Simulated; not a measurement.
# What PBE and r²SCAN cost for SiO2

The system is a periodic cell of composition SiO2. A run at the r²SCAN level (36 atoms, 2×3×3 k mesh) took 84 s, on 1 thread of an Intel Xeon 6975P-C (Granite Rapids). Every run below took under five minutes.

Cell: 36 atoms, space group Pmma, edges of 9.778, 7.545 and 9.441 Å, angles of 90°, 19.35 Å³ per atom. Single points with forces, stress, populations and field gradients, run with an electronic-structure code. Settings: a 2×3×3 k mesh; no spin polarisation. Each one ran with 1 thread of an Intel Xeon 6975P-C (Granite Rapids).

| Method | Basis | Gap (eV) | Pressure (GPa) | Largest force (eV/Å) | Wall time | Notes |
| --- | --- | --- | --- | --- | --- | --- |
| PBE | PAW, 420 eV | 5.72 | 3.3 | 0.356 | 40 s |  |
| r²SCAN | PAW, 500 eV | 6.47 | 0.1 | 0.075 | 84 s | also fields on a grid |

No cost ratio is given, since the runs differ in settings.

The r²SCAN run was launched with `dft run input.yaml --threads 1 --pin off --max-ram 2560MiB --backend cpu --events-out ev --progress --plain --runs-dir out`.

Each time is the wall time of a single run on a shared host, where other jobs can slow it. The program was a development build of December 2026, and later builds may differ in speed. Gaps are read on the k mesh, which can miss the band edges. Results belong to these settings; their convergence is not shown here.
